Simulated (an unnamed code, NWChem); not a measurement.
# C2H5GaS at 14 levels of theory: results, times and hardware

C2H5GaS (SMILES C[CH]1[S][GaH]1) has 9 atoms, and is taken here as neutral and with spin multiplicity 1. A run at the CCSD(T)/def2-TZVPP level (222 basis functions) took 3.9 min in the unnamed code, on 2 threads of an Arm Neoverse V1.

Neighbour distances include: Ga–S 2.17 Å, Ga–C 1.94 Å, C–S 1.89 Å, C–C 1.50 Å. Single points, run with the unnamed code. Each one ran with 2 threads of an Arm Neoverse V1.

| Method | Basis | Energy (hartree) | Correlation energy (hartree) | HOMO–LUMO gap (eV) | Dipole (D) | Wall time | Notes |
| --- | --- | --- | --- | --- | --- | --- | --- |
| LDA | def2-TZVPP (222 functions) | −2397.15054 | – | 3.19 | – | 2.3 s |  |
| BLYP-D4 | def2-TZVPP (222 functions) | −2402.33124 | – | 3.22 | – | 3.9 s |  |
| B97M-V | def2-TZVPP (222 functions) | −2401.82825 | – | 3.57 | – | 20 s |  |
| r²SCAN-D4 | def2-TZVPP (222 functions) | −2402.20920 | – | 3.73 | 2.48 | 12 s | also forces |
| HSE06-D4 | def2-TZVPP (222 functions) | −2401.79745 | – | 4.32 | – | 7.5 s |  |
| PBE0-D4 | def2-TZVPP (222 functions) | −2401.81055 | – | 5.08 | – | 6.5 s |  |
| r²SCANh-D4 | def2-TZVPP (222 functions) | −2402.19292 | – | 4.38 | – | 12 s |  |
| PBE-QIDH | def2-TZVPP (222 functions) | −2401.36901 | – | – | – | 11 s | 16 frozen orbitals |
| MP2 | def2-QZVPP (423 functions) | −2400.52979 | −1.03358 | – | – | 44 s | 16 frozen orbitals |
| RPA@PBE | def2-TZVPP (222 functions) | −2400.59739 | −1.21948 | – | – | 9.5 s | 16 frozen orbitals |
| CCSD(T) | def2-TZVPP (222 functions) | −2400.25567 | −0.81408 | – | – | 3.9 min | 16 frozen orbitals |

With matching settings and hardware, PBE-QIDH/def2-TZVPP took about 4.8 times as long as LDA/def2-TZVPP, RPA@PBE/def2-TZVPP about 4.1 times and CCSD(T)/def2-TZVPP about 100 times. No ratio to LDA/def2-TZVPP is drawn for r²SCAN-D4/def2-TZVPP or MP2/def2-QZVPP, since the runs differ in settings.

Neighbour distances include: Ga–S 2.17 Å, Ga–C 1.94 Å, C–S 1.89 Å, C–C 1.50 Å. Single points, computed with NWChem 7.3.0. Hardware for each run: 1 thread of an Intel Xeon Platinum 8375C (Ice Lake).

| Method | Basis | Energy (hartree) | Correlation energy (hartree) | HOMO–LUMO gap (eV) | Dipole (D) | Notes |
| --- | --- | --- | --- | --- | --- | --- |
| HF | def2-SVP (103 functions) | −2398.96789 | – | 10.27 | 3.10 | also forces |
| PBE0 | def2-SVP (103 functions) | −2401.33247 | – | 5.16 | 2.45 | also forces |
| CCSD | STO-3G (42 functions) | −2372.04134 | −0.26328 | – | – | 16 frozen orbitals |

No ratio to HF/def2-SVP is drawn for PBE0/def2-SVP or CCSD/STO-3G, since the runs differ in settings.

The CCSD(T)/def2-TZVPP run was launched with `dft run in.yaml --threads 2 --pin off --events-out ev --progress --plain --max-ram 4352MiB`.

Each time is the wall time of a single run on a shared host, where other jobs can slow it. The times of the unnamed code are those of a development build of December 2026. Unless noted, its times include a search for a lower state from other starts. The results hold for the settings shown, and need not be converged.
